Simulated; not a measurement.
# The cost of calculations on BSi2H5O2

BSi2H5O2 (SMILES BO[SiH2][SiH]=O) has 10 atoms, and is taken here as neutral and with spin multiplicity 1. A run at the r²SCAN-D4/def2-SVP level (103 basis functions) needed 2.1 s, on 2 threads of an Intel Xeon Platinum 8259CL (Cascade Lake).

Neighbour distances include: Si–Si 2.30 Å, Si–O 1.51 to 1.62 Å, B–O 1.31 Å, Si–H 1.47 Å. Single points, computed with an electronic-structure code. Hardware for each run: 2 threads of an Intel Xeon Platinum 8259CL (Cascade Lake).

| Method | Basis | Energy (hartree) | HOMO–LUMO gap (eV) | Wall time | Notes |
| --- | --- | --- | --- | --- | --- |
| r²SCAN-D4 | def2-SVP (103 functions) | −756.85645 | 3.26 | 2.1 s | no search from other starts |
| HF | STO-3G (38 functions) | −746.17057 | – | 0.36 s |  |

No ratio is drawn from the two times, since the runs differ in settings.

The r²SCAN-D4/def2-SVP run was launched with `dft run input.yaml --threads 2 --pin off --max-ram 4350MiB --events-out events.jsonl --progress --plain --runs-dir runs`.

Times are wall-clock times, each measured once on a shared host, where other jobs can slow it. The times of the program are those of a development build of December 2026. Unless noted, its times include a search for a lower state from other starts. Results belong to these settings; their convergence is not shown here.
